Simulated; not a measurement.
# What PBE and PBE0 cost for AlH4O3Cl

AlH4O3Cl has 9 atoms, and is taken here as neutral and with spin multiplicity 1. A geometry optimisation at the PBE0/def2-SVP level (98 basis functions) took 54 s, on 2 threads of an Arm Neoverse V1.

Neighbour distances at the start: Al–O 1.69 to 1.75 Å, Cl–H 1.34 Å, O–H 0.96 Å. No bond of normal length joins AlH3O3 and HCl, which come within 2.20 Å. Geometry optimisation, run with an electronic-structure code. Settings: def2-SVP (98 functions). PBE0 took 54 s on 2 threads of an Arm Neoverse V1. Result: energy −930.02410 hartree, dipole 2.50 D.

Neighbour distances at the start: Al–O 1.70 to 1.76 Å, Cl–H 1.34 Å, O–H 0.97 Å. No bond of normal length joins AlH3O3 and HCl, which come within 2.20 Å. Geometry optimisation, run with an electronic-structure code. Settings: def2-SVP (98 functions). PBE took 54 s on 2 threads of an Arm Neoverse V2. Result: energy −929.95461 hartree, dipole 3.69 D.

The PBE0 run was launched with `dft run input.yaml --threads 2 --pin off --max-ram 3072MiB --backend cpu --events-out ev --progress --plain --runs-dir out`.

Each time is the wall time of a single run on a shared host, where other jobs can slow it. The times of the program are those of a development build of December 2026. Unless noted, its times include a search for a lower state from other starts. The results hold for the settings shown, and need not be converged.
